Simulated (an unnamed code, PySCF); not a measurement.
# AlH2O2F3: r²SCAN and PBE0

AlH2O2F3 has 8 atoms, and is taken here as neutral and with spin multiplicity 1. An NMR calculation at the PBE0/pcSseg-2 level (251 basis functions) took 54 s in PySCF, on 1 thread of an Arm Neoverse N1.

Neighbour distances: Al–F 1.66 to 1.69 Å, Al–O 1.96 Å, O–O 1.42 Å, O–H 0.97 to 0.98 Å. NMR calculation with field gradients, computed with PySCF 2.14.0 (with in-house routines). Settings: pcSseg-2 (251 functions); density fitting. PBE0 took 54 s on 1 thread of an Arm Neoverse N1. Result: mean H shielding 22.69 ppm, HOMO–LUMO gap 8.95 eV.

Neighbour distances at the start: Al–F 1.65 to 1.73 Å, Al–O 2.07 Å, O–O 1.47 Å, O–H 0.97 to 0.98 Å. Geometry optimisation, run with the unnamed code. Settings: def2-SVP (98 functions); r²SCAN. Result: energy −693.11594 hartree, dipole 2.94 D.

The r²SCAN/def2-SVP run was launched with `dft run input.yaml --threads 2 --pin off --max-ram 3072MiB --backend cpu --events-out ev --progress --plain --runs-dir out`.

Each time is the wall time of a single run on a host shared with other jobs, which makes it rough. Results belong to these settings; their convergence is not shown here.
